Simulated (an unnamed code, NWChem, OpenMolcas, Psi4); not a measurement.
# Timings for CH3Te: PBE, full CI and more

CH3Te (SMILES C[Te]) has 5 atoms, and is taken here as neutral and with spin multiplicity 2. A run at the full CI/STO-3G level (35 basis functions) finished in 95 s in the unnamed code, on 1 thread of an Intel Xeon Platinum 8259CL (Cascade Lake).

Neighbour distances: C–Te 2.14 Å, C–H 1.09 Å. Single points, run with the unnamed code. Settings: unrestricted.

| Method | Basis | Energy (hartree) | Correlation energy (hartree) | Wall time | Hardware | Notes |
| --- | --- | --- | --- | --- | --- | --- |
| BLYP | def2-SVPD (79 functions) | −307.79107 | – | 15 s | 1 thread, Arm Neoverse V2 | core potential |
| PBE | def2-SVPD (79 functions) | −307.80263 | – | 13 s | 1 thread, Arm Neoverse V2 | core potential |
| r²SCAN | def2-SVPD (79 functions) | −307.94715 | – | 50 s | 1 thread, Arm Neoverse V2 | core potential |
| HF | def2-SVPD (79 functions) | −306.56925 | – | 5.1 s | 1 thread, Arm Neoverse V2 | core potential |
| B3LYP | def2-SVPD (79 functions) | −307.96305 | – | 23 s | 1 thread, Arm Neoverse V2 | core potential |
| PBE0 | def2-SVPD (79 functions) | −307.83122 | – | 20 s | 1 thread, Arm Neoverse V2 | core potential |
| ωB97M-V | def2-SVPD (79 functions) | −307.81190 | – | 2.9 min | 1 thread, Arm Neoverse V2 | core potential |
| B2PLYP | def2-SVPD (79 functions) | −307.54402 | – | 24 s | 1 thread, Arm Neoverse V2 | 5 frozen orbitals; core potential |
| MP2 | def2-SVPD (79 functions) | −306.82936 | −0.26011 | 4.5 s | 1 thread, Arm Neoverse V2 | 5 frozen orbitals; core potential |
| RPA@PBE | def2-SVPD (79 functions) | −307.00263 | −0.45220 | 24 s | 1 thread, Arm Neoverse V2 | 5 frozen orbitals; core potential |
| CCSD(T) | def2-SVPD (79 functions) | −306.86722 | −0.29797 | 46 s | 1 thread, Arm Neoverse V2 | 5 frozen orbitals; core potential |
| CCSDT | STO-3G (35 functions) | −6586.35994 | −0.08807 | 3.9 s | 1 thread, Intel Xeon Platinum 8259CL (Cascade Lake) | 19 frozen orbitals |
| CCSDT(Q) | STO-3G (35 functions) | −6586.36004 | −0.08817 | 5.7 s | 1 thread, Intel Xeon Platinum 8259CL (Cascade Lake) | 19 frozen orbitals |
| full CI | STO-3G (35 functions) | −6586.36006 | – | 95 s | 1 thread, Intel Xeon Platinum 8259CL (Cascade Lake) | 19 frozen orbitals |

No ratio to PBE/def2-SVPD is drawn for the higher levels, because of different hardware or settings or searches for a lower state. MP2/def2-SVPD gives 87 % of the correlation energy of CCSD(T)/def2-SVPD.

The geometry is the same as above. Single points with forces, computed with OpenMolcas 26.06. Settings: def2-SVPD (79 functions); unrestricted; core potential. Each run used 1 thread of an Arm Neoverse V1.

| Method | Energy (hartree) | Dipole (D) |
| --- | --- | --- |
| PBE | −307.80263 | 1.25 |
| r²SCAN | −307.94720 | 1.31 |
| HF | −306.56925 | 1.40 |
| B3LYP | −307.96305 | 1.22 |

The geometry is the same as above. Single points, computed with Psi4 1.11. Settings: unrestricted; core potential.

| Method | Basis | Energy (hartree) | Correlation energy (hartree) | Dipole (D) | Hardware | Notes |
| --- | --- | --- | --- | --- | --- | --- |
| PBE | def2-SVPD (79 functions) | −307.80263 | – | 1.25 | 1 thread, Intel Xeon 6975P-C (Granite Rapids) |  |
| r²SCAN | def2-SVP (55 functions) | −307.94378 | – | 1.26 | 1 thread, Intel Xeon Platinum 8175M (Skylake) |  |
| HF | def2-SVPD (79 functions) | −306.56857 | – | 1.41 | 1 thread, Intel Xeon Platinum 8488C (Sapphire Rapids) | also forces |
| PBE0 | def2-SVP (55 functions) | −307.82743 | – | 1.20 | 1 thread, Intel Xeon Platinum 8259CL (Cascade Lake) | also forces |
| B2PLYP | def2-SVPD (79 functions) | −307.54327 | – | – | 1 thread, Intel Xeon 6975P-C (Granite Rapids) | 5 frozen orbitals; density fitting for correlation |
| MP2 | def2-SVPD (79 functions) | −306.82861 | −0.26005 | – | 1 thread, Intel Xeon Platinum 8488C (Sapphire Rapids) | 5 frozen orbitals |
| CCSD | def2-SVPD (79 functions) | −306.85814 | −0.28889 | – | 1 thread, Intel Xeon Platinum 8488C (Sapphire Rapids) | 5 frozen orbitals |

The geometry is the same as above. Single points with forces, computed with NWChem 7.3.0. Settings: unrestricted; core potential. Hardware for each run: 1 thread of an AMD EPYC 9R14 (Zen 4).

| Method | Basis | Energy (hartree) | Dipole (D) |
| --- | --- | --- | --- |
| PBE | def2-SVPD (79 functions) | −307.80187 | 1.25 |
| r²SCAN | def2-SVP (55 functions) | −307.94433 | 1.26 |
| HF | def2-SVP (55 functions) | −306.56665 | – |
| PBE0 | def2-SVP (55 functions) | −307.82817 | 1.20 |

The full CI/STO-3G run was launched with `dft run in.yaml --threads 1 --pin off --max-ram 2610MiB --events-out events.jsonl --progress --plain --runs-dir runs`.

Each time is the wall time of a single run on a shared host, where other jobs can slow it. The unnamed code was a development build of December 2026, and later builds may differ in speed. Unless noted, its times include a search for a lower state from other starts. Results belong to these settings; their convergence is not shown here.
